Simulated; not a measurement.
# Si2H3O at 3 levels of theory: results, times and hardware

Si2H3O (SMILES [SiH]O[SiH2+]) has 6 atoms, and is taken here with a charge of +1 and with spin multiplicity 1. A run at the CCSD(T)/def2-TZVPP level (157 basis functions) took 17 s, on 2 threads of an Intel Xeon Platinum 8259CL (Cascade Lake). Every run below took under a minute.

Neighbour distances: Si–O 1.57 to 1.72 Å, Si–H 1.47 to 1.52 Å. Single points, run with an electronic-structure code. Each run used 2 threads of an Intel Xeon Platinum 8259CL (Cascade Lake).
- PBE0 (def2-TZVPD, 153 functions; also forces): 3.9 s; energy −655.44049 hartree, HOMO–LUMO gap 3.34 eV
- CCSD(T) (def2-TZVPP, 157 functions; 11 frozen orbitals): 17 s; energy −654.75232 hartree, correlation energy −0.47633 hartree

No ratio is drawn from the two times, since the runs differ in settings.

Another geometry was used too. Neighbour distances: Si–O 1.55 to 1.76 Å, Si–H 1.45 to 1.48 Å. Single point, run with an electronic-structure code. Settings: def2-SVP (65 functions); no search from other starts. r²SCAN-D4 took 1.0 s on 2 threads of an Intel Xeon Platinum 8259CL (Cascade Lake). Result: energy −655.37134 hartree, HOMO–LUMO gap 2.18 eV.

The CCSD(T)/def2-TZVPP run was launched with `dft run input.yaml --threads 2 --pin off --max-ram 4350MiB --events-out events.jsonl --progress --plain --runs-dir runs`.

Times are wall-clock times, each measured once on a host shared with other jobs, which makes it rough. The program was a development build of December 2026, and later builds may differ in speed. Unless noted, its times include a search for a lower state from other starts. Results belong to these settings; their convergence is not shown here.
